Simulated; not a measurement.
# The cost of calculations on Cs2AgGaI6

The system is a crystal of composition Cs2AgGaI6. A run at the r²SCAN level (10 atoms, 4×4×4 k mesh) finished in 30 s, on 2 threads of an Arm Neoverse V2. Every run below took under a minute.

Cell: 10 atoms, space group Fm-3m, edges of 8.265 Å, angles of 60°, 39.91 Å³ per atom. Single points with forces, stress and bands on a path, computed with an electronic-structure code. Settings: a 4×4×4 k mesh; no spin polarisation. Each one ran with 2 threads of an Arm Neoverse V2.

| Method | Basis | Gap (eV) | Pressure (GPa) | Largest force (eV/Å) | Wall time |
| --- | --- | --- | --- | --- | --- |
| PBE | PAW, 420 eV | none | 0.7 | 0.101 | 13 s |
| r²SCAN | PAW, 500 eV | none | 0.0 | 0.001 | 30 s |

No ratio is drawn from the two times, since the runs differ in settings.

The r²SCAN run was launched with `dft run input.yaml --threads 2 --pin off --max-ram 3686MiB --backend cpu --events-out ev --progress --plain --runs-dir out`.

Each time is the wall time of a single run on a shared host, where other jobs can slow it. The program was a development build of December 2026, and later builds may differ in speed. Results belong to these settings; their convergence is not shown here.
